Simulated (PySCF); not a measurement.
# How long does PBE0 take for C4H14BNSi2?

C4H14BNSi2 (SMILES CB(C)C1C[SiH2]N[SiH2]1) has 22 atoms, and is taken here as neutral and with spin multiplicity 1. An NMR calculation at the PBE0/pcSseg-1 level (220 basis functions) took 83 s in PySCF, on 1 thread of an Arm Neoverse N1. Every run below took under five minutes.

Neighbour distances include: Si–N 1.74 to 1.75 Å, Si–C 1.89 to 1.91 Å, C–C 1.54 Å, B–C 1.56 to 1.58 Å. NMR calculations, run with PySCF 2.14.0 (with in-house routines). Settings: pcSseg-1 (220 functions); density fitting. Each one ran with 1 thread of an Arm Neoverse N1.
- CAM-B3LYP: 1.8 min; mean C shielding 165.8 ppm, mean H shielding 29.36 ppm, HOMO–LUMO gap 9.42 eV
- PBE0 (continuum solvent, methanol): 83 s; mean C shielding 167.5 ppm, mean H shielding 29.16 ppm, HOMO–LUMO gap 6.97 eV

No cost ratio is given, since the runs differ in settings.

Each time is the wall time of a single run on a host shared with other jobs, which makes it rough. Results belong to these settings; their convergence is not shown here.
